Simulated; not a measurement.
ScGa7N8 at 2 levels of theory: results, times and hardware

The system is a periodic cell of composition ScGa7N8. A run at the r²SCAN level (96 atoms, 1×1×1 shifted k mesh) took 15 s, on one NVIDIA H100 GPU and 4 threads of an AMD EPYC 7R13 (Zen 3). Every run below took under a minute.

Cell: 96 atoms, space group P1, edges of 9.668, 11.161 and 10.412 Å, angles of 90°, 11.70 Å³ per atom. Single point with forces, populations and analysis of states, run with an electronic-structure code. Settings: plane waves to 500 eV with PAW; a 1×1×1 shifted k mesh; no spin polarisation; symmetry off. r²SCAN took 15 s on one NVIDIA H100 GPU and 4 threads of an AMD EPYC 7R13 (Zen 3). Result: gap 3.64 eV, largest force 0.169 eV/Å.

Starting cell: 96 atoms, space group P1, edges of 9.731, 11.237 and 10.195 Å, angles of 90°, 11.61 Å³ per atom. Relaxation of the atoms and part of the cell, run with an electronic-structure code. Further output: populations. Settings: plane waves to 420 eV with PAW; a 1×1×1 shifted k mesh; no spin polarisation; symmetry off. PBEsol took 35 s on one NVIDIA H100 GPU and 4 threads of an AMD EPYC 7R13 (Zen 3). Result: relaxed volume 11.70 Å³/atom, gap 3.17 eV.

The r²SCAN run was launched with:
    dft run in.yaml --threads 4 --pin off --max-ram 61750MiB --runs-dir r --events-out ev --progress --plain --backend cuda --devices 0, --max-vram 37GiB

Each time is the wall time of a single run on a shared host, where other jobs can slow it. Other jobs may have used the GPU too. The program was a development build of December 2026, and later builds may differ in speed. Gaps are read on the k mesh, which can miss the band edges. Results belong to these settings; their convergence is not shown here.
